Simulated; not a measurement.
C2H6BClO at 12 levels of theory: results, times and hardware

C2H6BClO has 11 atoms, and is taken here as neutral and with spin multiplicity 1. A run at the CCSD(T)/def2-TZVPP level (250 basis functions) finished in 3.3 min, on 4 threads of an Intel Xeon at 2.5 GHz. Every run below took under five minutes.

Neighbour distances include: C–O 1.49 Å, B–O 1.33 Å, B–C 1.53 to 1.54 Å, Cl–H 1.30 Å. No bond of normal length joins C2H5BO and HCl, which come within 2.19 Å. The geometry need not be a minimum. Single points, computed with an electronic-structure code. Each one ran with 4 threads of an Intel Xeon at 2.5 GHz.

Method     Basis                       Energy (hartree)  Correlation energy (hartree)  HOMO–LUMO gap (eV)  Wall time  Notes
LDA        def2-TZVPP (250 functions)  −637.12549        –                             –                   3.0 s
PBE-D4     def2-TZVPP (250 functions)  −639.77820        –                             –                   4.0 s
B97M-V     def2-TZVPP (250 functions)  −640.06552        –                             –                   12 s
r²SCAN-D4  def2-TZVPP (250 functions)  −640.05884        –                             –                   6.0 s
HF         STO-3G (35 functions)       −631.07936        –                             –                   0.71 s
B3LYP-D4   def2-TZVPP (250 functions)  −640.22880        –                             –                   6.0 s
PBE0-D4    def2-TZVPP (250 functions)  −639.83042        –                             8.26                5.5 s
ωB97M-V    def2-TZVPP (250 functions)  −640.08685        –                             –                   14 s
PBE-QIDH   def2-TZVPP (250 functions)  −639.71413        –                             –                   15 s       9 frozen orbitals
MP2        def2-QZVPP (478 functions)  −639.33356        −0.95049                      –                   51 s       9 frozen orbitals
RPA@PBE    def2-TZVPP (250 functions)  −639.75812        −1.44811                      –                   12 s       9 frozen orbitals
CCSD(T)    def2-TZVPP (250 functions)  −639.32979        −0.96802                      –                   3.3 min    9 frozen orbitals

On like hardware and at like settings, PBE-QIDH/def2-TZVPP took about 3.6 times as long as PBE-D4/def2-TZVPP, RPA@PBE/def2-TZVPP about 2.8 times and CCSD(T)/def2-TZVPP about 49 times. No ratio to PBE-D4/def2-TZVPP is drawn for MP2/def2-QZVPP, since the runs differ in settings.

The CCSD(T)/def2-TZVPP run was launched with:
    dft run in.yaml --threads 4 --pin off --events-out ev --progress --plain --max-ram 9574MiB

Each time is the wall time of a single run on a shared host, where other jobs can slow it. The program was a development build of December 2026, and later builds may differ in speed. Unless noted, its times include a search for a lower state from other starts. The results hold for the settings shown, and need not be converged.
